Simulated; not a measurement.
# What r²SCAN and CCSD(T) cost for Si3H4

Si3H4 (SMILES [SiH+]=[Si][SiH3]) has 7 atoms, and is taken here with a charge of +1 and with spin multiplicity 2. A run at the CCSD(T)/def2-SVP level (74 basis functions) finished in 13 s, on 1 thread of an Intel Xeon Platinum 8375C (Ice Lake). Every run below took under a minute.

Neighbour distances: Si–Si 2.21 to 2.40 Å, Si–H 1.50 to 1.51 Å. Single points, computed with an electronic-structure code. Settings: unrestricted. Each one ran with 1 thread of an Intel Xeon Platinum 8375C (Ice Lake).

| Method | Basis | Energy (hartree) | Correlation energy (hartree) | Wall time | Notes |
| --- | --- | --- | --- | --- | --- |
| MP2 | def2-TZVPP (182 functions) | −869.07904 | −0.27910 | 34 s | 15 frozen orbitals |
| CCSD(T) | def2-SVP (74 functions) | −868.79765 | −0.30442 | 13 s | 15 frozen orbitals |

No ratio is drawn from the two times, since the runs differ in settings. ⟨S²⟩ of the unrestricted determinant reaches 1.48, against 0.75 for a pure spin state. The T1 diagnostic reaches 0.070, so coupled cluster is less dependable here than usual.

Another geometry was used too. Neighbour distances: Si–Si 2.21 to 2.41 Å, Si–H 1.46 to 1.49 Å. Single point, run with an electronic-structure code. Settings: def2-SVP (74 functions); unrestricted; no search from other starts. r²SCAN-D4 took 3.6 s on 1 thread of an Intel Xeon Platinum 8375C (Ice Lake). Result: energy −870.12061 hartree.

The CCSD(T)/def2-SVP run was launched with `dft run input.yaml --threads 1 --pin off --max-ram 2610MiB --events-out events.jsonl --progress --plain --runs-dir runs`.

Each time is the wall time of a single run on a shared host, where other jobs can slow it. The program was a development build of December 2026, and later builds may differ in speed. Unless noted, its times include a search for a lower state from other starts. Results belong to these settings; their convergence is not shown here.
